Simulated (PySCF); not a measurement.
# What B97-D and PBE0 cost for C5H6N2

C5H6N2 (SMILES Cc1ccnnc1) has 13 atoms, and is taken here as neutral and with spin multiplicity 1. An NMR calculation at the PBE0/pcSseg-1 level (149 basis functions) finished in 24 s in PySCF, on 1 thread of an Arm Neoverse N1. Every run below took under a minute.

Neighbour distances: N–N 1.30 Å, C–N 1.32 Å, C–C 1.39 to 1.49 Å, C–H 1.08 to 1.09 Å. NMR calculations, run with PySCF 2.14.0 (with in-house routines). Settings: pcSseg-1 (149 functions); density fitting. Hardware for each run: 1 thread of an Arm Neoverse N1.

| Method | Mean C shielding (ppm) | Mean H shielding (ppm) | HOMO–LUMO gap (eV) | Wall time | Notes |
| --- | --- | --- | --- | --- | --- |
| B97-D | 64.5 | 26.25 | 3.07 | 19 s | continuum solvent, chloroform |
| BHandHLYP | 63.4 | 26.30 | 7.97 | 25 s |  |
| PBE0 | 66.2 | 26.14 | 5.28 | 24 s | also field gradients |

No ratio to B97-D is drawn for BHandHLYP or PBE0, since the runs differ in settings.

Each time is the wall time of a single run on a shared host, where other jobs can slow it. The results hold for the settings shown, and need not be converged.
